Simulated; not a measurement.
C2H9BOSSi at 8 levels of theory: results, times and hardware

C2H9BOSSi (SMILES CCB(S)O[SiH3]) has 15 atoms, and is taken here as neutral and with spin multiplicity 1. A run at the CCSD(T)/def2-TZVPP level (334 basis functions) needed 6.0 s, on one NVIDIA H100 GPU and 2 threads of an AMD EPYC 7R13 (Zen 3). Every run below took under ten seconds.

Neighbour distances include: Si–O 1.65 Å, B–S 1.83 Å, B–O 1.36 Å, C–C 1.52 Å. Single points, computed with an electronic-structure code. Hardware for each run: one NVIDIA H100 GPU and 2 threads of an AMD EPYC 7R13 (Zen 3).

Method     Basis                       Energy (hartree)  Correlation energy (hartree)  HOMO–LUMO gap (eV)  Dipole (D)  Wall time  Notes
PBE-D4     def2-TZVPP (334 functions)  −869.04716        –                             5.45                0.62        2.8 s      also forces
r²SCAN-D4  def2-TZVPP (334 functions)  −869.44933        –                             6.15                0.72        2.9 s      also forces
PBE0-D4    def2-TZVPP (334 functions)  −869.13481        –                             7.54                –           2.0 s
ωB97M-V    def2-TZVPP (334 functions)  −869.47380        –                             11.38               0.63        3.5 s      also forces
ωB97X-V    def2-TZVPP (334 functions)  −869.44801        –                             11.89               –           2.8 s
B2PLYP     def2-TZVPP (334 functions)  −869.20460        –                             –                   –           3.2 s      14 frozen orbitals
MP2        def2-QZVPP (638 functions)  −868.30544        −1.05818                      –                   –           4.0 s      14 frozen orbitals
CCSD(T)    def2-TZVPP (334 functions)  −868.31277        −1.09470                      –                   –           6.0 s      14 frozen orbitals

No ratio to PBE-D4/def2-TZVPP is drawn for the higher levels, because of different settings or a GPU on a shared host.

The CCSD(T)/def2-TZVPP run was launched with:
    dft run in.yaml --threads 2 --pin off --events-out ev --progress --plain --max-ram 22528MiB --backend cuda --devices 0, --max-vram 18GiB

Times are wall-clock times, each measured once on a shared host, where other jobs can slow it. Other jobs may have used the GPU too. The program was a development build of December 2026, and later builds may differ in speed. Unless noted, its times include a search for a lower state from other starts. Results belong to these settings; their convergence is not shown here.
